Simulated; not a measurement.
# How long does PBE0-DH take for CH11GeNSi2?

CH11GeNSi2 (SMILES C[SiH2][N]([SiH3])[GeH3]) has 16 atoms, and is taken here as neutral and with spin multiplicity 3, which need not be its ground state. A run at the PBE0-DH/cc-pVTZ level (325 basis functions) needed 42 s, on 4 threads of an Arm Neoverse V2. Every run below took under a minute.

Neighbour distances include: Ge–N 1.85 Å, Si–N 1.73 Å, Si–C 1.86 Å, Ge–H 1.54 Å. Single points, run with an electronic-structure code. Each run used 4 threads of an Arm Neoverse V2.
- SVWN5 (def2-TZVPP, 348 functions; restricted open-shell): 44 s; energy −2749.03719 hartree
- PBE0-DH (cc-pVTZ, 325 functions; 21 frozen orbitals; unrestricted; density fitting; also forces): 42 s; energy −2754.63691 hartree

No ratio is drawn from the two times, since the runs differ in settings.

Another geometry was used too. Neighbour distances include: Ge–N 1.78 Å, Si–N 1.66 Å, Si–C 1.79 Å, Ge–H 1.48 Å. The geometry need not be a minimum. Single point with forces, computed with an electronic-structure code. Settings: def2-SVP (151 functions); unrestricted. ωB97X-V took 21 s on 4 threads of an Arm Neoverse V2. Result: energy −2754.40504 hartree, dipole 1.80 D.

The PBE0-DH/cc-pVTZ run was launched with `dft run in.yaml --threads 4 --pin off --events-out ev --progress --plain --max-ram 11315MiB`.

Each time is the wall time of a single run on a shared host, where other jobs can slow it. The times of the program are those of a development build of December 2026. Unless noted, its times include a search for a lower state from other starts. The results hold for the settings shown, and need not be converged.
